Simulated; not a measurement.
# How long does CCSD(T) take for WSiNH4Cl5?

WSiNH4Cl5 has 12 atoms, and is taken here as neutral and with spin multiplicity 1. A run at the CCSD(T)/def2-SVP level (142 basis functions) took 59 s, on 8 threads of an Arm Neoverse V2. Every run below took under five minutes.

Neighbour distances include: W–Cl 2.31 to 2.33 Å, W–N 1.94 Å, Si–N 1.79 Å, Si–H 1.49 Å. Single points, computed with an electronic-structure code. Settings: core potential. Hardware for each run: 8 threads of an Arm Neoverse V2.

| Method | Basis | Energy (hartree) | Dipole (D) | Wall time | Notes |
| --- | --- | --- | --- | --- | --- |
| LDA | def2-TZVPP | −2705.98757 | 3.37 | 3.7 s | also forces |
| PBE-D4 | def2-TZVPP | −2714.03388 | 3.29 | 5.6 s | also forces |
| B97M-V | def2-TZVPP | −2714.44473 | 3.29 | 21 s | also forces |
| r²SCAN-D4 | def2-TZVPP | −2714.96515 | 3.46 | 11 s | also forces |
| B3LYP-D4 | def2-TZVPP | −2715.25623 | 3.50 | 14 s | also forces |
| PBE0-D4 | def2-TZVPP | −2714.16927 | 3.55 | 15 s | also forces |
| ωB97M-V | def2-TZVPP | −2714.84410 | 3.62 | 30 s | also forces |
| B2PLYP | def2-TZVPP | −2714.17117 | – | 23 s |  |
| MP2 | def2-TZVPP | −2711.69136 | – | 20 s |  |
| CCSD(T) | def2-SVP (142 functions) | −2710.30944 | – | 59 s |  |

At the same numerical settings on the same kind of machine, r²SCAN-D4/def2-TZVPP took about 2.0 times as long as PBE-D4/def2-TZVPP, and ωB97M-V/def2-TZVPP about 5.3 times. No ratio to PBE-D4/def2-TZVPP is drawn for B2PLYP/def2-TZVPP, MP2/def2-TZVPP or CCSD(T)/def2-SVP, since the runs differ in settings.

The CCSD(T)/def2-SVP run was launched with `dft run input.yaml --threads 8 --pin off --max-ram 18432MiB --backend cpu --events-out ev --progress --plain --runs-dir out`.

Times are wall-clock times, each measured once on a shared host, where other jobs can slow it. The program was a development build of December 2026, and later builds may differ in speed. Unless noted, its times include a search for a lower state from other starts. Results belong to these settings; their convergence is not shown here.
